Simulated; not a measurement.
# Timings for C13H13ClS: PBE and PBE0

C13H13ClS has 28 atoms, and is taken here with a charge of +1 and with spin multiplicity 2. A run at the PBE0-D4/def2-SVP level (283 basis functions) took 50 s, on 4 threads of an Arm Neoverse V2. Every run below took under a minute.

Neighbour distances: C–S 1.81 to 1.88 Å, C–C 1.40 Å, C–H 1.09 to 1.10 Å. No bond of normal length joins C13H13S and Cl, which come within 2.42 Å. Single points, run with an electronic-structure code. Settings: def2-SVP (283 functions); unrestricted; no search from other starts. Each one ran with 4 threads of an Arm Neoverse V2.
- PBE-D4 (started from an earlier run): 18 s; energy −1359.67138 hartree
- PBE0-D4: 50 s; energy −1359.78396 hartree

No ratio is drawn from the two times, since the runs differ in settings.

The PBE0-D4 run was launched with `dft run in.yaml --threads 4 --pin off --events-out ev --progress --plain --max-ram 6963MiB`.

Times are wall-clock times, each measured once on a shared host, where other jobs can slow it. The program was a development build of December 2026, and later builds may differ in speed. The results hold for the settings shown, and need not be converged.
